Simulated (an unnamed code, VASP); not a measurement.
# AuCd: results and run times by method

The system is a crystal of composition AuCd. A run at the r²SCAN level (8 atoms, 6×6×6 k mesh) finished in 6.7 min in VASP, with 1 MPI rank on an AMD EPYC 9R45 (Zen 5).

Starting cell: 8 atoms, space group P2_13, edges of 5.262 Å, angles of 90°, 18.21 Å³ per atom. Relaxation of cell and atoms, computed with the unnamed code. Settings: plane waves to 420 eV with PAW; a 4×4×4 k mesh; no spin polarisation; PBE. Result: relaxed volume 19.87 Å³/atom, no gap.

Another cell: 8 atoms, space group P2_13, edges of 5.522 Å, angles of 90°, 21.05 Å³ per atom. Single point with forces and stress, computed with VASP 6.6.1. Settings: plane waves to 520 eV with PAW (Au, Cd); a 6×6×6 k mesh; no spin polarisation. r²SCAN took 6.7 min with 1 MPI rank on an AMD EPYC 9R45 (Zen 5). Result: no gap, pressure −6.5 GPa, largest force 0.117 eV/Å.

The time of r²SCAN includes a first step with PBE, which took 78 s.

Each step of the r²SCAN run was launched with `mpirun -np 1 vasp_std > vasp.out`.

Times are wall-clock times, each measured once on a host shared with other jobs, which makes it rough. The unnamed code was a development build of December 2026. The results hold for the settings shown, and need not be converged.
